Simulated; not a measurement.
How long does r²SCAN take for Al2SiH6?

Al2SiH6 has 9 atoms, and is taken here as neutral and with spin multiplicity 1. A run at the r²SCAN-D4/def2-SVP level (84 basis functions) took 4.2 s, on 1 thread of an Intel Xeon at 2.5 GHz (Skylake/Cascade Lake). Every run below took under ten seconds.

Neighbour distances: Al–Si 2.45 to 2.46 Å, Al–Al 2.94 Å, Si–H 1.51 Å, Al–H 1.56 to 1.90 Å. Single points, computed with an electronic-structure code. Hardware for each run: 1 thread of an Intel Xeon at 2.5 GHz (Skylake/Cascade Lake).

Method     Basis                    Energy (hartree)  HOMO–LUMO gap (eV)  Wall time  Notes
r²SCAN-D4  def2-SVP (84 functions)  −777.51875        1.37                4.2 s      no search from other starts
HF         STO-3G (33 functions)    −766.97082        –                   0.53 s

No ratio is drawn from the two times, since the runs differ in settings.

The r²SCAN-D4/def2-SVP run was launched with:
    dft run input.yaml --threads 1 --pin off --max-ram 2610MiB --events-out events.jsonl --progress --plain --runs-dir runs

Each time is the wall time of a single run on a host shared with other jobs, which makes it rough. The program was a development build of December 2026, and later builds may differ in speed. Unless noted, its times include a search for a lower state from other starts. Results belong to these settings; their convergence is not shown here.
